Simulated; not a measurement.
# Timings for C2H5BClN: PBE, CCSD(T) and more

C2H5BClN (SMILES CC(=N)BCl) has 10 atoms, and is taken here as neutral and with spin multiplicity 1. A run at the CCSD(T)/def2-TZVPP level (236 basis functions) needed 2.6 min, on 4 threads of an Arm Neoverse N1. Every run below took under five minutes.

Neighbour distances include: B–Cl 1.74 Å, C–N 1.28 Å, C–C 1.50 Å, B–C 1.57 Å. Single points, computed with an electronic-structure code. Hardware for each run: 4 threads of an Arm Neoverse N1.

| Method | Basis | Energy (hartree) | Correlation energy (hartree) | HOMO–LUMO gap (eV) | Dipole (D) | Wall time | Notes |
| --- | --- | --- | --- | --- | --- | --- | --- |
| PBE-D4 | def2-TZVPP (236 functions) | −618.71355 | – | 2.83 | 2.21 | 3.6 s | also forces |
| r²SCAN-D4 | def2-TZVPP (236 functions) | −618.98387 | – | 3.35 | 2.23 | 7.0 s | also forces |
| B3LYP-D4 | def2-TZVPP (236 functions) | −619.14712 | – | 4.90 | 2.19 | 6.5 s | also forces |
| PBE0-D4 | def2-TZVPP (236 functions) | −618.76737 | – | 5.33 | – | 3.8 s |  |
| ωB97X-V | def2-TZVPP (236 functions) | −618.99628 | – | 10.06 | – | 11 s |  |
| B2PLYP | def2-TZVPP (236 functions) | −618.83973 | – | – | – | 8.5 s | 9 frozen orbitals |
| MP2 | def2-QZVPP (448 functions) | −618.27021 | −0.87924 | – | – | 35 s | 9 frozen orbitals |
| CCSD(T) | def2-TZVPP (236 functions) | −618.27430 | −0.90306 | – | – | 2.6 min | 9 frozen orbitals |

On like hardware and at like settings, r²SCAN-D4/def2-TZVPP took about 2.0 times as long as PBE-D4/def2-TZVPP, and B3LYP-D4/def2-TZVPP about 1.8 times. No ratio to PBE-D4/def2-TZVPP is drawn for the other higher levels, since the runs differ in settings.

The CCSD(T)/def2-TZVPP run was launched with `dft run in.yaml --threads 4 --pin off --events-out ev --progress --plain --max-ram 10444MiB`.

Times are wall-clock times, each measured once on a shared host, where other jobs can slow it. The times of the program are those of a development build of December 2026. Unless noted, its times include a search for a lower state from other starts. Results belong to these settings; their convergence is not shown here.
